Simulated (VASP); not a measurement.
Timings for HfTaN3: PBE and r²SCAN

The system is a crystal of composition HfTaN3. A run at the r²SCAN level (10 atoms, 6×6×6 k mesh) needed 12 min in VASP, with 4 MPI ranks on an AMD EPYC 7R43 (Zen 3).

Cell: 10 atoms, space group R-3, edges of 5.767 Å, angles of 55.7°, 12.19 Å³ per atom. Single points with forces and stress, run with VASP 6.6.1. Settings: plane waves to 520 eV with PAW (Hf_pv, N, Ta_pv); no spin polarisation.

Method  k mesh  Gap (eV)  Pressure (GPa)  Largest force (eV/Å)  Wall time  Hardware
PBE     4×4×4   1.82      0.0             0.005                 69 s       1 MPI rank, Intel Xeon Platinum 8259CL (Cascade Lake)
r²SCAN  6×6×6   2.16      −4.0            0.093                 12 min     4 MPI ranks, AMD EPYC 7R43 (Zen 3)

No cost ratio is given, since the runs differ in hardware and settings.

The r²SCAN run was launched with:
    mpirun -np 4 vasp_std > vasp.out

Each time is the wall time of a single run on a shared host, where other jobs can slow it. Gaps are read on the k mesh, which can miss the band edges. The results hold for the settings shown, and need not be converged.
